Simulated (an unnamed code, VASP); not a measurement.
# How long does r²SCAN take for Nb2Si?

The system is a crystal of composition Nb2Si. A relaxation of cell and atoms at the r²SCAN level (3 atoms, 12×12×8 k mesh) finished in 2.0 min in the unnamed code, on 1 thread of an Arm Neoverse V1.

Starting cell: 3 atoms, space group P-3m1, edges of 3.423, 3.423 and 5.244 Å, angles of 90°, 90° and 120°, 17.74 Å³ per atom. Relaxation of cell and atoms, computed with the unnamed code. Further output: fields on a grid. Settings: plane waves to 500 eV with PAW; a 12×12×8 k mesh; no spin polarisation. r²SCAN took 2.0 min on 1 thread of an Arm Neoverse V1. Result: relaxed volume 17.72 Å³/atom, no gap.

Starting cell: 3 atoms, space group P-3m1, edges of 4.564, 4.564 and 2.778 Å, angles of 90°, 90° and 120°, 16.70 Å³ per atom. Relaxation of cell and atoms, computed with VASP 6.6.1. Settings: plane waves to 500 eV with PAW (Nb_sv, Si); a 12×12×16 k mesh; no spin polarisation; PBE with 1 MPI rank on an Intel Xeon. Result: relaxed volume 16.72 Å³/atom, no gap.

The r²SCAN run was launched with `dft run input.yaml --threads 1 --pin off --max-ram 2560MiB --backend cpu --events-out ev --progress --plain --runs-dir out`.

Times are wall-clock times, each measured once on a shared host, where other jobs can slow it. The times of the unnamed code are those of a development build of December 2026. Results belong to these settings; their convergence is not shown here.
